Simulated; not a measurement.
CH4F4Si: results and run times by method

CH4F4Si has 10 atoms, and is taken here as neutral and with spin multiplicity 1. A run at the CCSD(T)/def2-TZVPP level (253 basis functions) took 3.4 min, on 8 threads of an Intel Xeon at 2.5 GHz. Every run below took under five minutes.

Neighbour distances: Si–F 1.56 Å, C–H 1.09 Å. No bond of normal length joins SiF4 and CH4, which come within 2.85 Å. The geometry need not be a minimum. Single points, run with an electronic-structure code. Hardware for each run: 8 threads of an Intel Xeon at 2.5 GHz.

Method     Basis                       Energy (hartree)  Correlation energy (hartree)  HOMO–LUMO gap (eV)  Wall time  Notes
BLYP-D4    def2-TZVPP (253 functions)  −729.82349        –                             –                   4.8 s
PBE-D4     def2-TZVPP (253 functions)  −729.27869        –                             –                   4.7 s
B97M-V     def2-TZVPP (253 functions)  −729.65545        –                             –                   14 s
r²SCAN-D4  def2-TZVPP (253 functions)  −729.66079        –                             –                   4.2 s
HF         STO-3G (38 functions)       −717.57226        –                             –                   0.88 s
B3LYP-D4   def2-TZVPP (253 functions)  −729.90469        –                             –                   8.0 s
PBE0-D4    def2-TZVPP (253 functions)  −729.31713        –                             11.37               8.0 s
ωB97M-V    def2-TZVPP (253 functions)  −729.73173        –                             –                   17 s
B2PLYP     def2-TZVPP (253 functions)  −729.51186        –                             –                   12 s       10 frozen orbitals
MP2        def2-QZVPP (475 functions)  −728.84698        −1.42026                      –                   46 s       10 frozen orbitals
RPA@PBE    def2-TZVPP (253 functions)  −729.30934        −1.98835                      –                   10 s       10 frozen orbitals
CCSD(T)    def2-TZVPP (253 functions)  −728.75316        −1.35861                      –                   3.4 min    10 frozen orbitals

On like hardware and at like settings, CCSD(T)/def2-TZVPP took about 50 times as long as r²SCAN-D4/def2-TZVPP. No ratio to r²SCAN-D4/def2-TZVPP is drawn for the other higher levels, because of different settings or possibly different loads on the hosts.

The CCSD(T)/def2-TZVPP run was launched with:
    dft run in.yaml --threads 8 --pin off --events-out ev --progress --plain --max-ram 19148MiB

Each time is the wall time of a single run on a host shared with other jobs, which makes it rough. The program was a development build of December 2026, and later builds may differ in speed. Unless noted, its times include a search for a lower state from other starts. The results hold for the settings shown, and need not be converged.
